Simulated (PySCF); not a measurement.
The cost of calculations on BPH3

BPH3 (SMILES [BH-]#[PH2]) has 5 atoms, and is taken here with a charge of −1 and with spin multiplicity 1. A run at the CCSD(T)/ma-def2-TZVP level (94 basis functions) took 12 s in PySCF, on 1 thread of an Arm Neoverse V2.

Neighbour distances: B–P 1.85 Å, P–H 1.42 to 1.46 Å, B–H 1.24 Å. Single points, computed with PySCF 2.14.0 (with in-house routines). Settings: ma-def2-TZVP (94 functions). Each one ran with 1 thread of an Arm Neoverse V2.

Method   Energy (hartree)  Correlation energy (hartree)  HOMO–LUMO gap (eV)  Wall time  Notes
HF       −367.08225        –                             5.43                0.25 s     density fitting
M06-2X   −367.90706        –                             3.40                2.1 s      density fitting
MP2      −367.34965        −0.26740                      –                   1.1 s      6 frozen orbitals
CCSD(T)  −367.40174        −0.31949                      –                   12 s       6 frozen orbitals

No ratio to HF is drawn for M06-2X, MP2 or CCSD(T), since the runs differ in settings. MP2 gives 84 % of the correlation energy of CCSD(T).

Each time is the wall time of a single run on a shared host, where other jobs can slow it. The results hold for the settings shown, and need not be converged.
